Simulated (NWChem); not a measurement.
# Timings for CH3BN2O: HF, CCSD(T) and more

CH3BN2O (SMILES C=NBN=O) has 8 atoms, and is taken here as neutral and with spin multiplicity 1. A run at the CCSD(T)/cc-pVDZ level (85 basis functions) needed 2.7 min in NWChem, on 1 thread of an Intel Xeon 6975P-C (Granite Rapids). Every run below took under five minutes.

Neighbour distances include: N–O 1.19 Å, C–N 1.25 Å, B–N 1.31 to 1.44 Å, C–H 1.09 to 1.10 Å. Single points, computed with NWChem 7.3.0.

| Method | Basis | Energy (hartree) | Correlation energy (hartree) | HOMO–LUMO gap (eV) | Dipole (D) | Wall time | Hardware | Notes |
| --- | --- | --- | --- | --- | --- | --- | --- | --- |
| HF | def2-SVP (85 functions) | −247.74882 | – | – | 2.69 | 11 s | 1 thread, Intel Xeon 6975P-C (Granite Rapids) | also forces |
| B3LYP | 6-31G* (81 functions) | −249.39208 | – | 2.91 | 1.64 | 29 s | 1 thread, AMD EPYC 9R14 (Zen 4) | Cartesian functions; also forces |
| PBE0 | def2-SVP (85 functions) | −248.91324 | – | 3.37 | 1.72 | 30 s | 1 thread, Intel Xeon 6975P-C (Granite Rapids) | also forces |
| MP2 | 6-31+G* (96 functions) | −248.64567 | −0.69816 | – | – | 47 s | 1 thread, Intel Xeon 6975P-C (Granite Rapids) | 5 frozen orbitals; also forces |
| CCSD(T) | cc-pVDZ (85 functions) | −248.74096 | −0.77931 | – | – | 2.7 min | 1 thread, Intel Xeon 6975P-C (Granite Rapids) | 5 frozen orbitals |

No ratio to HF/def2-SVP is drawn for the higher levels, since the runs differ in hardware or settings.

The CCSD(T)/cc-pVDZ run was launched with `nwchem struct.nw > struct.out`.

Each time is the wall time of a single run on a host shared with other jobs, which makes it rough. The results hold for the settings shown, and need not be converged.
